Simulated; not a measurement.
# CH8B2OSi at 8 levels of theory: results, times and hardware

CH8B2OSi (SMILES BC[SiH2]BO) has 13 atoms, and is taken here as neutral and with spin multiplicity 1. A run at the CCSD(T)/def2-TZVPP level (278 basis functions) finished in 3.1 min, on 4 threads of an Arm Neoverse V2. Every run below took under five minutes.

Neighbour distances include: Si–C 1.92 Å, B–Si 2.03 Å, B–O 1.35 Å, B–C 1.53 Å. Single points, computed with an electronic-structure code. Each one ran with 4 threads of an Arm Neoverse V2.

| Method | Basis | Energy (hartree) | Correlation energy (hartree) | HOMO–LUMO gap (eV) | Dipole (D) | Wall time | Notes |
| --- | --- | --- | --- | --- | --- | --- | --- |
| PBE-D4 | def2-TZVPP (278 functions) | −457.05058 | – | 4.42 | 3.22 | 2.7 s | also forces |
| r²SCAN-D4 | def2-TZVPP (278 functions) | −457.30129 | – | 4.94 | 3.14 | 5.5 s | also forces |
| PBE0-D4 | def2-TZVPP (278 functions) | −457.10447 | – | 6.61 | – | 3.1 s |  |
| ωB97M-V | def2-TZVPP (278 functions) | −457.32058 | – | 10.71 | 3.07 | 12 s | also forces |
| ωB97X-V | def2-TZVPP (278 functions) | −457.33468 | – | 11.14 | – | 8.5 s |  |
| B2PLYP | def2-TZVPP (278 functions) | −457.16078 | – | – | – | 6.0 s | 9 frozen orbitals |
| MP2 | def2-QZVPP (538 functions) | −456.60275 | −0.79750 | – | – | 27 s | 9 frozen orbitals |
| CCSD(T) | def2-TZVPP (278 functions) | −456.62034 | −0.83207 | – | – | 3.1 min | 9 frozen orbitals |

With matching settings and hardware, r²SCAN-D4/def2-TZVPP took about 2.0 times as long as PBE-D4/def2-TZVPP, and ωB97M-V/def2-TZVPP about 4.4 times. No ratio to PBE-D4/def2-TZVPP is drawn for the other higher levels, since the runs differ in settings.

The CCSD(T)/def2-TZVPP run was launched with `dft run in.yaml --threads 4 --pin off --events-out ev --progress --plain --max-ram 10444MiB`.

Times are wall-clock times, each measured once on a shared host, where other jobs can slow it. The times of the program are those of a development build of December 2026. Unless noted, its times include a search for a lower state from other starts. The results hold for the settings shown, and need not be converged.
